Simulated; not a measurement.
# InGeH3F2: results and run times by method

InGeH3F2 has 7 atoms, and is taken here as neutral and with spin multiplicity 1. A run at the CCSD(T)/def2-SVP level (101 basis functions) took 20 s, on 1 thread of an Intel Xeon Platinum 8259CL (Cascade Lake). Every run below took under a minute.

Neighbour distances include: In–Ge 3.05 Å, In–F 2.21 Å, Ge–F 1.76 to 1.92 Å, In–H 1.70 to 1.93 Å. Single points, run with an electronic-structure code. Settings: core potential. Each one ran with 1 thread of an Intel Xeon Platinum 8259CL (Cascade Lake).

| Method | Basis | Energy (hartree) | Correlation energy (hartree) | Wall time | Notes |
| --- | --- | --- | --- | --- | --- |
| MP2 | def2-TZVPP (202 functions) | −2466.39389 | −1.04561 | 11 s | 15 frozen orbitals |
| CCSD(T) | def2-SVP (101 functions) | −2465.54804 | −0.72968 | 20 s | 15 frozen orbitals |

No ratio is drawn from the two times, since the runs differ in settings.

The CCSD(T)/def2-SVP run was launched with `dft run input.yaml --threads 1 --pin off --max-ram 2610MiB --events-out events.jsonl --progress --plain --runs-dir runs`.

Times are wall-clock times, each measured once on a host shared with other jobs, which makes it rough. The program was a development build of December 2026, and later builds may differ in speed. Unless noted, its times include a search for a lower state from other starts. Results belong to these settings; their convergence is not shown here.
